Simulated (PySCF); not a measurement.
# C7H6F2S: results and run times by method

C7H6F2S (SMILES FC(F)Sc1ccccc1) has 16 atoms, and is taken here as neutral and with spin multiplicity 1. An NMR calculation at the PBE0/pcSseg-1 level (207 basis functions) finished in 29 s in PySCF, on 1 thread of an Intel Xeon 6975P-C (Granite Rapids).

Neighbour distances: C–S 1.80 to 1.82 Å, C–F 1.35 Å, C–C 1.38 to 1.39 Å, C–H 1.08 to 1.10 Å. NMR calculations, run with PySCF 2.14.0 (with in-house routines). Settings: pcSseg-1 (207 functions); density fitting. Each one ran with 1 thread of an Intel Xeon 6975P-C (Granite Rapids).
- OPBE (continuum solvent, chloroform): 21 s; mean C shielding 58.1 ppm, mean H shielding 23.76 ppm, HOMO–LUMO gap 4.50 eV
- PBE0 (continuum solvent, cyclohexane; also field gradients): 29 s; mean C shielding 50.6 ppm, mean H shielding 23.89 ppm, HOMO–LUMO gap 6.55 eV

No cost ratio is given, since the runs differ in settings.

Each time is the wall time of a single run on a host shared with other jobs, which makes it rough. Results belong to these settings; their convergence is not shown here.
